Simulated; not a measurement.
# C4H6F3NO at 3 levels of theory: results, times and hardware

C4H6F3NO (SMILES N=C(O)C(CF)C(F)F) has 15 atoms, and is taken here as neutral and with spin multiplicity 1. A run at the CCSD(T)/def2-SVP level (156 basis functions) took 2.6 min, on 2 threads of an Arm Neoverse V2. Every run below took under five minutes.

Neighbour distances include: C–F 1.36 to 1.40 Å, C–O 1.35 Å, C–N 1.28 Å, C–C 1.52 to 1.53 Å. Single points, run with an electronic-structure code. Hardware for each run: 2 threads of an Arm Neoverse V2.
- MP2 (def2-TZVPP, 363 functions; 9 frozen orbitals): 25 s; energy −584.67236 hartree, correlation energy −1.84245 hartree
- CCSD(T) (def2-SVP, 156 functions; 9 frozen orbitals): 2.6 min; energy −583.65642 hartree, correlation energy −1.53003 hartree

No ratio is drawn from the two times, since the runs differ in settings.

Another geometry was used too. Neighbour distances include: C–F 1.35 to 1.37 Å, C–O 1.33 Å, C–N 1.25 Å, C–C 1.53 Å. Single point, computed with an electronic-structure code. Settings: def2-SVP (156 functions); no search from other starts. r²SCAN-D4 took 4.5 s on 2 threads of an Arm Neoverse V2. Result: energy −584.80871 hartree, HOMO–LUMO gap 6.14 eV.

The CCSD(T)/def2-SVP run was launched with `dft run input.yaml --threads 2 --pin off --max-ram 5220MiB --events-out events.jsonl --progress --plain --runs-dir runs`.

Times are wall-clock times, each measured once on a shared host, where other jobs can slow it. The times of the program are those of a development build of December 2026. Unless noted, its times include a search for a lower state from other starts. Results belong to these settings; their convergence is not shown here.
